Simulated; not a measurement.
The cost of calculations on CH5FHfO2

CH5FHfO2 (SMILES [CH3][Hf]([OH])([OH])[F]) has 10 atoms, and is taken here as neutral and with spin multiplicity 1. A run at the CCSD(T)/def2-TZVPP level (250 basis functions) finished in 75 s, on 4 threads of an AMD EPYC 9R45 (Zen 5). Every run below took under five minutes.

Neighbour distances include: Hf–F 1.92 Å, Hf–O 1.92 Å, Hf–C 2.22 Å, O–H 0.95 Å. Single points, run with an electronic-structure code. Settings: core potential. Hardware for each run: 4 threads of an AMD EPYC 9R45 (Zen 5).

Method        Basis                       Energy (hartree)  Correlation energy (hartree)  HOMO–LUMO gap (eV)  Dipole (D)  Wall time  Notes
LDA           def2-TZVPP (250 functions)  −337.58008        –                             5.51                –           0.50 s
BLYP-D4       def2-TZVPP (250 functions)  −339.73538        –                             5.31                –           0.80 s
B97M-V        def2-TZVPP (250 functions)  −339.71929        –                             5.87                –           3.0 s
r²SCAN-D4     def2-TZVPP (250 functions)  −339.68158        –                             6.22                2.83        1.6 s      also forces
CAM-B3LYP-D4  def2-TZVPP (250 functions)  −339.66949        –                             9.49                –           1.2 s
HSE06-D4      def2-TZVPP (250 functions)  −339.46132        –                             6.75                –           1.1 s
PBE0-D4       def2-TZVPP (250 functions)  −339.47635        –                             7.50                –           1.1 s
PBE-QIDH      def2-TZVPP (250 functions)  −339.35736        –                             –                   –           2.0 s      4 frozen orbitals
MP2           def2-QZVPP (459 functions)  −339.17409        −1.36580                      –                   –           5.5 s      4 frozen orbitals
RPA@PBE       def2-TZVPP (250 functions)  −339.60633        −1.88877                      –                   –           2.8 s      4 frozen orbitals
CCSD(T)       def2-TZVPP (250 functions)  −339.09074        −1.29704                      –                   –           75 s       4 frozen orbitals

At the same numerical settings on the same kind of machine, PBE-QIDH/def2-TZVPP took about 0.66 times as long as B97M-V/def2-TZVPP, RPA@PBE/def2-TZVPP about as long and CCSD(T)/def2-TZVPP about 24 times. A ratio under one can come from fewer iterations or a quieter host. No ratio to B97M-V/def2-TZVPP is drawn for MP2/def2-QZVPP, since the runs differ in settings.

The CCSD(T)/def2-TZVPP run was launched with:
    dft run in.yaml --threads 4 --pin off --events-out ev --progress --plain --max-ram 10444MiB

Times are wall-clock times, each measured once on a shared host, where other jobs can slow it. The program was a development build of December 2026, and later builds may differ in speed. Unless noted, its times include a search for a lower state from other starts. The results hold for the settings shown, and need not be converged.
